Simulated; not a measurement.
# The cost of calculations on C4H10F2O2Zr

C4H10F2O2Zr (SMILES CC[O][Zr]([F])([F])[O]CC) has 19 atoms, and is taken here as neutral and with spin multiplicity 1. A run at the CCSD(T)/def2-TZVPP level (444 basis functions) took 39 s, on one NVIDIA H100 GPU and 4 threads of an AMD EPYC 7R13 (Zen 3).

Neighbour distances include: Zr–F 1.92 Å, Zr–O 1.91 Å, C–O 1.40 Å, C–C 1.51 Å. Single points, run with an electronic-structure code. Settings: core potential. Each one ran with one NVIDIA H100 GPU and 4 threads of an AMD EPYC 7R13 (Zen 3).

| Method | Basis | Energy (hartree) | Correlation energy (hartree) | HOMO–LUMO gap (eV) | Dipole (D) | Wall time | Notes |
| --- | --- | --- | --- | --- | --- | --- | --- |
| LDA | def2-TZVPP (444 functions) | −552.21943 | – | 5.97 | – | 2.5 s |  |
| revPBE-D4 | def2-TZVPP (444 functions) | −556.07089 | – | 5.96 | – | 3.1 s |  |
| B97M-V | def2-TZVPP (444 functions) | −556.05849 | – | 6.46 | – | 4.5 s |  |
| r²SCAN-D4 | def2-TZVPP (444 functions) | −555.93845 | – | 6.64 | 3.24 | 4.3 s | also forces |
| HSE06-D4 | def2-TZVPP (444 functions) | −555.58405 | – | 7.42 | – | 2.6 s |  |
| LC-ωPBE | def2-TZVPP (444 functions) | −555.88768 | – | 12.58 | – | 2.7 s |  |
| PBE0-D4 | def2-TZVPP (444 functions) | −555.61070 | – | 8.16 | – | 2.4 s |  |
| B2PLYP | def2-TZVPP (444 functions) | −555.73025 | – | – | – | 3.2 s | 8 frozen orbitals |
| MP2 | def2-QZVPP (837 functions) | −555.18922 | −2.20314 | – | – | 5.5 s | 8 frozen orbitals |
| RPA@PBE | def2-TZVPP (444 functions) | −555.97729 | −3.15042 | – | – | 7.5 s | 8 frozen orbitals |
| CCSD(T) | def2-TZVPP (444 functions) | −555.09491 | −2.13722 | – | – | 39 s | 8 frozen orbitals |

No ratio to LDA/def2-TZVPP is drawn for the higher levels, because of different settings or a GPU on a shared host.

The CCSD(T)/def2-TZVPP run was launched with `dft run in.yaml --threads 4 --pin off --events-out ev --progress --plain --max-ram 46080MiB --backend cuda --devices 0, --max-vram 37GiB`.

Each time is the wall time of a single run on a shared host, where other jobs can slow it. Other jobs may have used the GPU too. The times of the program are those of a development build of December 2026. Unless noted, its times include a search for a lower state from other starts. The results hold for the settings shown, and need not be converged.
